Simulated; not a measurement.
The cost of calculations on C6H12Cl4Si4

C6H12Cl4Si4 (SMILES Cl[Si]12C[SiH2]C3[Si](Cl)(CCC1[Si]3(Cl)Cl)C2) has 26 atoms, and is taken here as neutral and with spin multiplicity 1. A run at the r²SCAN-D4/def2-SVP level (288 basis functions) took 2.5 s, on 8 threads of an Intel Xeon 6975P-C (Granite Rapids).

Neighbour distances include: Si–Cl 2.03 to 2.04 Å, Si–C 1.90 to 1.93 Å, C–C 1.54 Å, Si–H 1.47 Å. Single points, computed with an electronic-structure code. Hardware for each run: 8 threads of an Intel Xeon 6975P-C (Granite Rapids).

Method     Basis                     Energy (hartree)  HOMO–LUMO gap (eV)  Wall time  Notes
r²SCAN-D4  def2-SVP (288 functions)  −3233.51359       6.32                2.5 s      no search from other starts
HF         STO-3G (114 functions)    −3192.60599       –                   0.60 s

No ratio is drawn from the two times, since the runs differ in settings.

The r²SCAN-D4/def2-SVP run was launched with:
    dft run input.yaml --threads 8 --pin off --max-ram 13920MiB --events-out events.jsonl --progress --plain --runs-dir runs

Times are wall-clock times, each measured once on a shared host, where other jobs can slow it. The times of the program are those of a development build of December 2026. Unless noted, its times include a search for a lower state from other starts. The results hold for the settings shown, and need not be converged.
